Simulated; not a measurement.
BSiPH4F: results and run times by method

BSiPH4F (SMILES FB[PH+]=[SiH2]) has 8 atoms, and is taken here with a charge of +1 and with spin multiplicity 3, which need not be its ground state. A run at the PBE0/def2-TZVPD level (199 basis functions) finished in 4.2 s, on 2 threads of an Intel Xeon 6975P-C (Granite Rapids).

Neighbour distances include: Si–P 2.12 Å, B–P 1.96 Å, B–F 1.30 Å, P–H 1.41 Å. Single point, run with an electronic-structure code. Settings: def2-TZVPD (199 functions); unrestricted. PBE0 took 4.2 s on 2 threads of an Intel Xeon 6975P-C (Granite Rapids). Result: energy −757.27294 hartree.

Another geometry was used too. Neighbour distances include: Si–P 2.17 Å, B–P 1.92 Å, B–F 1.29 Å, P–H 1.40 Å. Single point, computed with an electronic-structure code. Settings: def2-SVP (84 functions); unrestricted; no search from other starts. r²SCAN-D4 took 1.2 s on 2 threads of an Intel Xeon 6975P-C (Granite Rapids). Result: energy −757.16851 hartree.

The PBE0/def2-TZVPD run was launched with:
    dft run input.yaml --threads 2 --pin off --max-ram 4350MiB --events-out events.jsonl --progress --plain --runs-dir runs

Times are wall-clock times, each measured once on a shared host, where other jobs can slow it. The times of the program are those of a development build of December 2026. Unless noted, its times include a search for a lower state from other starts. The results hold for the settings shown, and need not be converged.
